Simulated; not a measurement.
Si3H2O at 2 levels of theory: results, times and hardware

Si3H2O (SMILES O1[Si]2=[SiH][SiH]12) has 6 atoms, and is taken here as neutral and with spin multiplicity 3, which need not be its ground state. A run at the PBE0/def2-TZVPD level (187 basis functions) finished in 22 s, on 1 thread of an Intel Xeon 6975P-C (Granite Rapids). Every run below took under a minute.

Neighbour distances: Si–Si 2.21 to 2.50 Å, Si–O 1.69 to 1.73 Å, Si–H 1.50 to 1.51 Å. Single point, computed with an electronic-structure code. Settings: def2-TZVPD (187 functions); unrestricted. PBE0 took 22 s on 1 thread of an Intel Xeon 6975P-C (Granite Rapids). Result: energy −944.43334 hartree.

Another geometry was used too. Neighbour distances: Si–Si 2.22 to 2.49 Å, Si–O 1.70 to 1.74 Å, Si–H 1.50 to 1.51 Å. Single point, run with an electronic-structure code. Settings: def2-SVP (78 functions); unrestricted; no search from other starts. r²SCAN-D4 took 3.9 s on 1 thread of an Intel Xeon 6975P-C (Granite Rapids). Result: energy −944.36240 hartree.

The PBE0/def2-TZVPD run was launched with:
    dft run input.yaml --threads 1 --pin off --max-ram 2610MiB --events-out events.jsonl --progress --plain --runs-dir runs

Each time is the wall time of a single run on a host shared with other jobs, which makes it rough. The program was a development build of December 2026, and later builds may differ in speed. Unless noted, its times include a search for a lower state from other starts. The results hold for the settings shown, and need not be converged.
